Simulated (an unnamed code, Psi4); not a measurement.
# What CCSD(T) cost for SnHSeF3

SnHSeF3 (SMILES [F][Sn]([F])([F])[SeH]) has 6 atoms, and is taken here as neutral and with spin multiplicity 1. A run at the CCSD(T)/def2-TZVPP level (205 basis functions) finished in 2.5 min in the unnamed code, on 4 threads of an Arm Neoverse V2.

Neighbour distances: Sn–Se 2.47 Å, Sn–F 1.89 Å, Se–H 1.47 Å. Single points, computed with the unnamed code. Settings: core potential. Each run used 4 threads of an Arm Neoverse V2.

| Method | Basis | Energy (hartree) | Correlation energy (hartree) | HOMO–LUMO gap (eV) | Dipole (D) | Wall time | Notes |
| --- | --- | --- | --- | --- | --- | --- | --- |
| BLYP-D4 | def2-TZVPP (205 functions) | −2916.23128 | – | 3.28 | – | 1.5 s |  |
| revPBE-D4 | def2-TZVPP (205 functions) | −2916.00730 | – | 3.47 | – | 1.5 s |  |
| B97M-V | def2-TZVPP (205 functions) | −2915.70879 | – | 4.03 | – | 5.5 s |  |
| r²SCAN-D4 | def2-TZVPP (205 functions) | −2916.20553 | – | 3.90 | 3.55 | 3.2 s | also forces |
| HSE06-D4 | def2-TZVPP (205 functions) | −2915.68116 | – | 4.78 | – | 2.6 s |  |
| PBE0-D4 | def2-TZVPP (205 functions) | −2915.69163 | – | 5.55 | – | 2.4 s |  |
| ωB97X-V | def2-TZVPP (205 functions) | −2915.91070 | – | 10.03 | – | 5.5 s |  |
| PBE-QIDH | def2-TZVPP (205 functions) | −2915.14045 | – | – | – | 4.1 s | 16 frozen orbitals |
| MP2 | def2-QZVPP (372 functions) | −2914.35369 | −1.92909 | – | – | 12 s | 16 frozen orbitals |
| RPA@PBE | def2-TZVPP (205 functions) | −2914.21879 | −1.95231 | – | – | 4.2 s | 16 frozen orbitals |
| CCSD(T) | def2-TZVPP (205 functions) | −2913.73057 | −1.37277 | – | – | 2.5 min | 16 frozen orbitals |

At the same numerical settings on the same kind of machine, PBE-QIDH/def2-TZVPP took about 2.7 times as long as BLYP-D4/def2-TZVPP, RPA@PBE/def2-TZVPP about 2.8 times and CCSD(T)/def2-TZVPP about 100 times. No ratio to BLYP-D4/def2-TZVPP is drawn for r²SCAN-D4/def2-TZVPP or MP2/def2-QZVPP, since the runs differ in settings.

Neighbour distances: Sn–Se 2.47 Å, Sn–F 1.89 Å, Se–H 1.47 Å. Single points, run with Psi4 1.11. Settings: density fitting; core potential.

| Method | Basis | Energy (hartree) | Correlation energy (hartree) | HOMO–LUMO gap (eV) | Dipole (D) | Notes |
| --- | --- | --- | --- | --- | --- | --- |
| PBE-D4 | def2-TZVPP (205 functions) | −2915.61577 | – | 3.40 | 3.52 |  |
| r²SCAN-D4 | def2-TZVPP (205 functions) | −2916.20534 | – | 3.90 | 3.56 |  |
| B3LYP-D4 | def2-TZVPP (205 functions) | −2916.36643 | – | 4.97 | 3.74 |  |
| MP2 | def2-QZVPP (372 functions) | −2914.35295 | −1.92859 | – | – | 16 frozen orbitals; density fitting for correlation |

No ratio to PBE-D4/def2-TZVPP is drawn for r²SCAN-D4/def2-TZVPP, B3LYP-D4/def2-TZVPP or MP2/def2-QZVPP, since the runs differ in hardware or settings.

The CCSD(T)/def2-TZVPP run was launched with `dft run in.yaml --threads 4 --pin off --events-out ev --progress --plain --max-ram 10444MiB`.

Each time is the wall time of a single run on a host shared with other jobs, which makes it rough. The unnamed code was a development build of December 2026, and later builds may differ in speed. Unless noted, its times include a search for a lower state from other starts. Results belong to these settings; their convergence is not shown here.
